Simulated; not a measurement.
C3H8BNO at 8 levels of theory: results, times and hardware

C3H8BNO (SMILES BN=COCC) has 14 atoms, and is taken here as neutral and with spin multiplicity 1. A run at the CCSD(T)/def2-TZVPP level (298 basis functions) took 9.7 min, on 4 threads of an Intel Xeon Platinum 8488C (Sapphire Rapids).

Neighbour distances include: C–O 1.34 to 1.43 Å, C–N 1.24 Å, B–N 1.36 Å, C–C 1.50 Å. Single points, computed with an electronic-structure code. Each run used 4 threads of an Intel Xeon Platinum 8488C (Sapphire Rapids).

Method     Basis                       Energy (hartree)  Correlation energy (hartree)  HOMO–LUMO gap (eV)  Dipole (D)  Wall time  Notes
PBE-D4     def2-TZVPP (298 functions)  −273.72336        –                             5.08                3.99        2.8 s      also forces
r²SCAN-D4  def2-TZVPP (298 functions)  −273.90765        –                             5.55                3.99        4.2 s      also forces
B3LYP-D4   def2-TZVPP (298 functions)  −274.09443        –                             6.93                3.99        6.0 s      also forces
PBE0-D4    def2-TZVPP (298 functions)  −273.74392        –                             7.39                –           3.5 s
ωB97X-V    def2-TZVPP (298 functions)  −273.97960        –                             11.90               –           7.5 s
B2PLYP     def2-TZVPP (298 functions)  −273.83577        –                             –                   –           7.5 s      6 frozen orbitals
MP2        def2-QZVPP (582 functions)  −273.48911        −1.11227                      –                   –           38 s       6 frozen orbitals
CCSD(T)    def2-TZVPP (298 functions)  −273.49487        −1.13077                      –                   –           9.7 min    6 frozen orbitals

On like hardware and at like settings, r²SCAN-D4/def2-TZVPP took about 1.5 times as long as PBE-D4/def2-TZVPP, and B3LYP-D4/def2-TZVPP about 2.1 times. No ratio to PBE-D4/def2-TZVPP is drawn for the other higher levels, since the runs differ in settings.

The CCSD(T)/def2-TZVPP run was launched with:
    dft run in.yaml --threads 4 --pin off --events-out ev --progress --plain --max-ram 10444MiB

Times are wall-clock times, each measured once on a host shared with other jobs, which makes it rough. The program was a development build of December 2026, and later builds may differ in speed. Unless noted, its times include a search for a lower state from other starts. Results belong to these settings; their convergence is not shown here.
